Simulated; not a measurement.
# Y2Si22 at 2 levels of theory: results, times and hardware

The system is a supercell of composition Y2Si22. A run at the HSE06 level (24 atoms, 1×1×1 shifted k mesh) needed 5.4 s, on one NVIDIA H100 GPU and 4 threads of an AMD EPYC 7R13 (Zen 3). Every run below took under ten seconds.

Cell: 24 atoms, edges of 7.683, 7.683 and 11.525 Å, angles of 60°, 20.04 Å³ per atom. Single points with forces, populations and analysis of states, computed with an electronic-structure code. Settings: a 1×1×1 shifted k mesh; no spin polarisation; symmetry off.
- r²SCAN (plane waves to 500 eV with PAW): 9.7 s on 4 threads of an AMD EPYC 7R13 (Zen 3); gap 0.88 eV, largest force 0.255 eV/Å
- HSE06 (plane waves to 420 eV with PAW): 5.4 s on one NVIDIA H100 GPU and 4 threads of an AMD EPYC 7R13 (Zen 3); largest force 0.232 eV/Å

No ratio is drawn from the two times, since the runs differ in hardware and settings. At one k point in this cell, the results of HSE06 may be off.

The HSE06 run was launched with `dft run in.yaml --threads 4 --pin off --max-ram 42750MiB --runs-dir r --events-out ev --progress --plain --backend cuda --devices 0, --max-vram 37GiB`.

Each time is the wall time of a single run on a shared host, where other jobs can slow it. Other jobs may have used the GPU too. The program was a development build of December 2026, and later builds may differ in speed. Gaps lie between the cell's highest filled and lowest empty level on the k mesh. The 1×1×1 mesh is coarse, and a denser one would cost more. Results belong to these settings; their convergence is not shown here.
